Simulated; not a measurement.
# Timings for CaSi11HO24: PBE, HSE06 and more

The system is a supercell of composition CaSi11HO24 with a charge of +1 per cell. A run at the HSE06 level (37 atoms, 1×1×1 shifted k mesh) needed 37 s, on 8 threads of an Intel Xeon 6975P-C (Granite Rapids), building on an earlier run. Every run below took under a minute.

Cell: 37 atoms, edges of 7.454, 7.454 and 10.042 Å, angles of 70.3°, 70.3° and 71.4°, 13.00 Å³ per atom. Single points with forces, run with an electronic-structure code. Settings: a 1×1×1 shifted k mesh; no spin polarisation. Hardware for each run: 8 threads of an Intel Xeon 6975P-C (Granite Rapids).
- PBE (plane waves to 550 eV with PAW (an earlier set)): 3.9 s; gap 0.06 eV, largest force 0.018 eV/Å
- r²SCAN (plane waves to 500 eV with PAW (an earlier set)): 5.0 s; gap 0.07 eV, largest force 0.469 eV/Å
- HSE06 (plane waves to 420 eV with PAW (an earlier set); started from an earlier run; also populations and analysis of states): 37 s; gap 0.44 eV, largest force 0.561 eV/Å

No ratio to PBE is drawn for r²SCAN or HSE06, since the runs differ in settings. At one k point in this cell, the results of HSE06 may be off.

The HSE06 run was launched with `dft run input.yaml --threads 8 --pin off --max-ram 19783MiB --backend cpu --events-out ev --progress --plain --runs-dir out`.

Times are wall-clock times, each measured once on a host shared with other jobs, which makes it rough. The times of the program are those of a development build of December 2026. Gaps lie between the cell's highest filled and lowest empty level on the k mesh. The 1×1×1 mesh is coarse, and a denser one would cost more. Results belong to these settings; their convergence is not shown here.
